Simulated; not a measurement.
# Timings for CH2GeP: HF and r²SCAN

CH2GeP (SMILES P[C]#[Ge]) has 5 atoms, and is taken here as neutral and with spin multiplicity 2. A run at the r²SCAN-D4/def2-SVP level (74 basis functions) needed 1.7 s, on 1 thread of an Intel Xeon 6975P-C (Granite Rapids). Every run below took under ten seconds.

Neighbour distances: Ge–C 1.79 Å, C–P 1.71 Å, P–H 1.40 Å. Single points, run with an electronic-structure code. Settings: unrestricted. Each run used 1 thread of an Intel Xeon 6975P-C (Granite Rapids).

| Method | Basis | Energy (hartree) | Wall time | Notes |
| --- | --- | --- | --- | --- |
| r²SCAN-D4 | def2-SVP (74 functions) | −2457.10075 | 1.7 s | no search from other starts |
| HF | STO-3G (34 functions) | −2427.09846 | 1.2 s |  |

No ratio is drawn from the two times, since the runs differ in settings. ⟨S²⟩ of the unrestricted determinant reaches 1.41, against 0.75 for a pure spin state.

The r²SCAN-D4/def2-SVP run was launched with `dft run input.yaml --threads 1 --pin off --max-ram 2610MiB --events-out events.jsonl --progress --plain --runs-dir runs`.

Times are wall-clock times, each measured once on a host shared with other jobs, which makes it rough. The times of the program are those of a development build of December 2026. Unless noted, its times include a search for a lower state from other starts. The results hold for the settings shown, and need not be converged.
